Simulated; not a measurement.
# What PBE and RPA@PBE cost for Ru2Al2

Ru2Al2 has 4 atoms, and is taken here as neutral and with spin multiplicity 3, which need not be its ground state. A run at the RPA@PBE/def2-TZVP level (154 basis functions) needed 7.5 s, on 4 threads of an Arm Neoverse V1, building on an earlier run.

Neighbour distances: Ru–Ru 2.33 Å, Ru–Al 2.35 to 2.52 Å, Al–Al 2.60 Å. Single points, computed with an electronic-structure code. Settings: def2-TZVP (154 functions); unrestricted; no search from other starts; core potential; started from an earlier run. Each run used 4 threads of an Arm Neoverse V1.

| Method | Energy (hartree) | Correlation energy (hartree) | Wall time | Notes |
| --- | --- | --- | --- | --- |
| BLYP-D4 | −674.64917 | – | 9.5 s |  |
| PBE-D4 | −674.46673 | – | 9.0 s |  |
| r²SCAN-D4 | −674.67916 | – | 25 s |  |
| HF | −671.99224 | – | 15 s |  |
| PBE0-D4 | −674.38456 | – | 14 s |  |
| ωB97M-V | −674.38847 | – | 73 s |  |
| ωB97X-V | −674.40419 | – | 58 s |  |
| MP2 | −673.01632 | −1.02408 | 12 s | 10 frozen orbitals |
| RPA@PBE | −673.45649 | −1.63607 | 7.5 s | 10 frozen orbitals |

No ratio to PBE-D4 is drawn for the higher levels, because of a start from an earlier run. ⟨S²⟩ of the unrestricted determinant reaches 4.79, against 2.00 for a pure spin state.

The RPA@PBE run was launched with `dft run in.yaml --threads 4 --pin off --events-out ev --progress --plain --max-ram 3916MiB`.

Times are wall-clock times, each measured once on a shared host, where other jobs can slow it. The program was a development build of December 2026, and later builds may differ in speed. The results hold for the settings shown, and need not be converged.
